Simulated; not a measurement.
# What PBEsol and r²SCAN cost for SrAs2O6

The system is a crystal of composition SrAs2O6. A relaxation of cell and atoms at the r²SCAN+rVV10 level (9 atoms, 6×6×4 k mesh) needed 83 s, on 4 threads of an Intel Xeon at 2.5 GHz (Skylake/Cascade Lake). Every run below took under five minutes.

Starting cell: 9 atoms, space group P4/mmm, edges of 3.676, 3.676 and 7.633 Å, angles of 90°, 11.46 Å³ per atom. Relaxation of cell and atoms, run with an electronic-structure code. Further output: fields on a grid. Settings: plane waves to 500 eV with PAW; a 6×6×4 k mesh; no spin polarisation. r²SCAN+rVV10 took 83 s on 4 threads of an Intel Xeon at 2.5 GHz (Skylake/Cascade Lake). Result: relaxed volume 11.17 Å³/atom, no gap.

Starting cell: 9 atoms, space group P4/mmm, edges of 3.746, 3.746 and 8.008 Å, angles of 90°, 12.48 Å³ per atom. Relaxation of cell and atoms, run with an electronic-structure code. Settings: plane waves to 420 eV with PAW; a 6×6×4 k mesh; no spin polarisation. PBEsol took 56 s on 4 threads of an Intel Xeon at 2.5 GHz (Skylake/Cascade Lake). Result: relaxed volume 11.46 Å³/atom, no gap.

The r²SCAN+rVV10 run was launched with `dft run input.yaml --threads 4 --pin off --max-ram 4608MiB --backend cpu --events-out ev --progress --plain --runs-dir out`.

Times are wall-clock times, each measured once on a shared host, where other jobs can slow it. The times of the program are those of a development build of December 2026. Results belong to these settings; their convergence is not shown here.
